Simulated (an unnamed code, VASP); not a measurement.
# HgICl2: results and run times by method

The system is a crystal of composition HgICl2. A run at the r²SCAN level (4 atoms, 7×7×7 k mesh) finished in 7.4 min in VASP, with 1 MPI rank on an AMD EPYC (Zen 3).

Cell: 4 atoms, space group R-3m, edges of 5.240 Å, angles of 70.7°, 31.03 Å³ per atom. Single point with forces, stress and fields on a grid, run with VASP 6.6.1. Settings: plane waves to 550 eV with PAW (Cl, Hg, I); a 7×7×7 k mesh; no spin polarisation. r²SCAN took 7.4 min with 1 MPI rank on an AMD EPYC (Zen 3). Result: no gap, pressure 1.2 GPa, largest force 0.923 eV/Å.

The forces show that the atoms are well away from equilibrium. The time of r²SCAN includes a first step with PBE, which took 2.1 min.

Another cell: 4 atoms, space group R-3m, edges of 5.159 Å, angles of 70.7°, 29.61 Å³ per atom. Single point with forces and stress, run with the unnamed code. Settings: plane waves to 420 eV with PAW; a 4×4×4 k mesh; no spin polarisation; PBE. Result: no gap, pressure 4.0 GPa, largest force 1.428 eV/Å.

The forces show that the atoms are well away from equilibrium.

Each step of the r²SCAN run was launched with `mpirun -np 1 vasp_std > vasp.out`.

Each time is the wall time of a single run on a shared host, where other jobs can slow it. The unnamed code was a development build of December 2026. Results belong to these settings; their convergence is not shown here.
